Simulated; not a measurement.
# How long does CCSD(T) take for C2HInO?

C2HInO (SMILES O=C=[CH][In]) has 5 atoms, and is taken here as neutral and with spin multiplicity 1. A run at the CCSD(T)/def2-TZVPP level (157 basis functions) finished in 83 s, on 1 thread of an Arm Neoverse V1.

Neighbour distances: In–C 2.24 Å, C–O 1.17 Å, C–C 1.31 Å, C–H 1.09 Å. Single points, computed with an electronic-structure code. Settings: core potential. Each one ran with 1 thread of an Arm Neoverse V1.
- PBE0 (def2-TZVPD, 179 functions; also forces): 8.7 s; energy −342.05108 hartree, HOMO–LUMO gap 4.61 eV, dipole 3.11 D
- CCSD(T) (def2-TZVPP, 157 functions; 7 frozen orbitals): 83 s; energy −341.27344 hartree, correlation energy −0.83201 hartree

No ratio is drawn from the two times, since the runs differ in settings.

The CCSD(T)/def2-TZVPP run was launched with `dft run input.yaml --threads 1 --pin off --max-ram 2610MiB --events-out events.jsonl --progress --plain --runs-dir runs`.

Each time is the wall time of a single run on a host shared with other jobs, which makes it rough. The times of the program are those of a development build of December 2026. Unless noted, its times include a search for a lower state from other starts. Results belong to these settings; their convergence is not shown here.
